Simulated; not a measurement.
The cost of calculations on CH6AlGaGe

CH6AlGaGe has 10 atoms, and is taken here as neutral and with spin multiplicity 1. A run at the r²SCAN-D4/def2-SVP level (126 basis functions) finished in 2.5 s, on 2 threads of an Arm Neoverse V2. Every run below took under ten seconds.

Neighbour distances include: Al–Ge 2.91 Å, Ge–C 2.00 Å, Ga–C 2.19 Å, Al–C 1.97 Å. Single points, run with an electronic-structure code. Each one ran with 2 threads of an Arm Neoverse V2.

Method     Basis                     Energy (hartree)  Wall time  Notes
r²SCAN-D4  def2-SVP (126 functions)  −4285.27293       2.5 s      no search from other starts
HF         STO-3G (56 functions)     −4232.45939       1.8 s

No ratio is drawn from the two times, since the runs differ in settings.

The r²SCAN-D4/def2-SVP run was launched with:
    dft run input.yaml --threads 2 --pin off --max-ram 4350MiB --events-out events.jsonl --progress --plain --runs-dir runs

Times are wall-clock times, each measured once on a shared host, where other jobs can slow it. The program was a development build of December 2026, and later builds may differ in speed. Unless noted, its times include a search for a lower state from other starts. Results belong to these settings; their convergence is not shown here.
